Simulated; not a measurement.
# How long does CCSD(T) take for C3H9BO?

C3H9BO (SMILES BC(O)CC) has 14 atoms, and is taken here as neutral and with spin multiplicity 1. A run at the CCSD(T)/def2-SVP level (115 basis functions) took 28 s, on 2 threads of an AMD EPYC (Zen 3).

Neighbour distances include: C–O 1.43 Å, C–C 1.53 to 1.57 Å, B–C 1.56 Å, O–H 0.97 Å. Single points, run with an electronic-structure code. Hardware for each run: 2 threads of an AMD EPYC (Zen 3).

| Method | Basis | Energy (hartree) | Correlation energy (hartree) | Wall time | Notes |
| --- | --- | --- | --- | --- | --- |
| MP2 | def2-TZVPP (281 functions) | −219.31064 | −0.87040 | 16 s | 5 frozen orbitals |
| CCSD(T) | def2-SVP (115 functions) | −218.97829 | −0.78598 | 28 s | 5 frozen orbitals |

No ratio is drawn from the two times, since the runs differ in settings.

Another geometry was used too. Neighbour distances include: C–O 1.43 Å, C–C 1.52 to 1.56 Å, B–C 1.58 Å, O–H 0.96 Å. Single point, computed with an electronic-structure code. Settings: def2-SVP (115 functions); no search from other starts. r²SCAN-D4 took 4.5 s on 2 threads of an AMD EPYC (Zen 3). Result: energy −219.46661 hartree, HOMO–LUMO gap 3.76 eV.

The CCSD(T)/def2-SVP run was launched with `dft run input.yaml --threads 2 --pin off --max-ram 5220MiB --events-out events.jsonl --progress --plain --runs-dir runs`.

Each time is the wall time of a single run on a shared host, where other jobs can slow it. The times of the program are those of a development build of December 2026. Unless noted, its times include a search for a lower state from other starts. The results hold for the settings shown, and need not be converged.
